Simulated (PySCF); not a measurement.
How long does B3LYP take for C7H11BO2?

C7H11BO2 (SMILES C#CC(CC=C)CB(O)O) has 21 atoms, and is taken here as neutral and with spin multiplicity 1. An NMR calculation at the B3LYP/pcSseg-1 level (225 basis functions) took 39 s in PySCF, on 1 thread of an Arm Neoverse V2. Every run below took under a minute.

Neighbour distances include: B–O 1.37 Å, C–C 1.21 to 1.55 Å, B–C 1.58 Å, O–H 0.96 Å. NMR calculations, computed with PySCF 2.14.0 (with in-house routines). Settings: pcSseg-1 (225 functions); density fitting. Each one ran with 1 thread of an Arm Neoverse V2.

Method  Mean C shielding (ppm)  Mean H shielding (ppm)  HOMO–LUMO gap (eV)  Wall time  Notes
B3LYP   102.2                   28.51                   6.97                39 s
PBE0    107.4                   28.19                   7.51                41 s       continuum solvent, benzene

No ratio is drawn from the two times, since the runs differ in settings.

Each time is the wall time of a single run on a host shared with other jobs, which makes it rough. Results belong to these settings; their convergence is not shown here.
